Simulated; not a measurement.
# Timings for C2H6GeSe: PBE, CCSD(T) and more

C2H6GeSe has 10 atoms, and is taken here with a charge of +1 and with spin multiplicity 2. A run at the CCSD(T)/def2-TZVPP level (242 basis functions) finished in 15 s, on one NVIDIA H100 GPU and 2 threads of an AMD EPYC 7R13 (Zen 3). Every run below took under a minute.

Neighbour distances include: C–Se 1.76 Å, Ge–C 1.97 Å, C–C 1.49 Å, Ge–H 1.53 to 1.54 Å. Single points, run with an electronic-structure code. Settings: unrestricted.

| Method | Basis | Energy (hartree) | Correlation energy (hartree) | Wall time | Hardware | Notes |
| --- | --- | --- | --- | --- | --- | --- |
| PBE-D4 | def2-TZVPP (242 functions) | −4557.29457 | – | 9.5 s | 2 threads, AMD EPYC 7R13 (Zen 3) |  |
| r²SCAN-D4 | def2-TZVPP (242 functions) | −4558.00647 | – | 14 s | 2 threads, AMD EPYC 7R13 (Zen 3) |  |
| B3LYP-D4 | def2-TZVPP (242 functions) | −4558.17215 | – | 13 s | 2 threads, AMD EPYC 7R13 (Zen 3) |  |
| PBE0-D4 | def2-TZVPP (242 functions) | −4557.43255 | – | 14 s | 2 threads, AMD EPYC 7R13 (Zen 3) |  |
| ωB97M-V | def2-TZVPP (242 functions) | −4557.76832 | – | 34 s | 2 threads, AMD EPYC 7R13 (Zen 3) |  |
| B2PLYP | def2-TZVPP (242 functions) | −4557.24843 | – | 38 s | 2 threads, AMD EPYC 7R13 (Zen 3) | 20 frozen orbitals |
| MP2 | def2-QZVPP (472 functions) | −4555.66549 | −1.40360 | 14 s | 1 × NVIDIA H100 + 2 threads, AMD EPYC 7R13 (Zen 3) | 20 frozen orbitals |
| CCSD(T) | def2-TZVPP (242 functions) | −4555.06515 | −0.89656 | 15 s | 1 × NVIDIA H100 + 2 threads, AMD EPYC 7R13 (Zen 3) | 20 frozen orbitals |

No ratio to PBE-D4/def2-TZVPP is drawn for the higher levels, because of different hardware or settings or searches for a lower state. ⟨S²⟩ of the unrestricted determinant reaches 0.91, against 0.75 for a pure spin state.

The CCSD(T)/def2-TZVPP run was launched with `dft run in.yaml --threads 2 --pin off --events-out ev --progress --plain --max-ram 22528MiB --backend cuda --devices 0, --max-vram 18GiB`.

Times are wall-clock times, each measured once on a shared host, where other jobs can slow it. Other jobs may have used the GPU too. The program was a development build of December 2026, and later builds may differ in speed. Unless noted, its times include a search for a lower state from other starts. The results hold for the settings shown, and need not be converged.
